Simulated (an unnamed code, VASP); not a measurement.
# The cost of calculations on Ca11Mg5S16

The system is a periodic cell of composition Ca11Mg5S16. A run at the HSE06 level (64 atoms, 1×1×1 k mesh) needed 4.4 min in the unnamed code, on 7 threads of an Arm Neoverse V2.

Cell: 64 atoms, space group P1, edges of 10.999 Å, angles of 90°, 20.79 Å³ per atom. Single point with forces, populations and analysis of states, computed with the unnamed code. Settings: plane waves to 420 eV with PAW; a 1×1×1 k mesh; no spin polarisation. HSE06 took 4.4 min on 7 threads of an Arm Neoverse V2. Result: gap 3.56 eV, largest force 0.097 eV/Å.

The cell is the same as above. Single point with forces and stress, computed with VASP 6.6.1. Settings: plane waves to 520 eV with PAW (Ca_sv, Mg, S); a 1×1×1 shifted k mesh; no spin polarisation; PBEsol. Result: gap 3.84 eV, pressure 0.1 GPa, largest force 0.032 eV/Å.

Times are wall-clock times, each measured once on a host shared with other jobs, which makes it rough. The unnamed code was a development build of December 2026, and later builds may differ in speed. Gaps are read on the k mesh, which can miss the band edges. The results hold for the settings shown, and need not be converged.
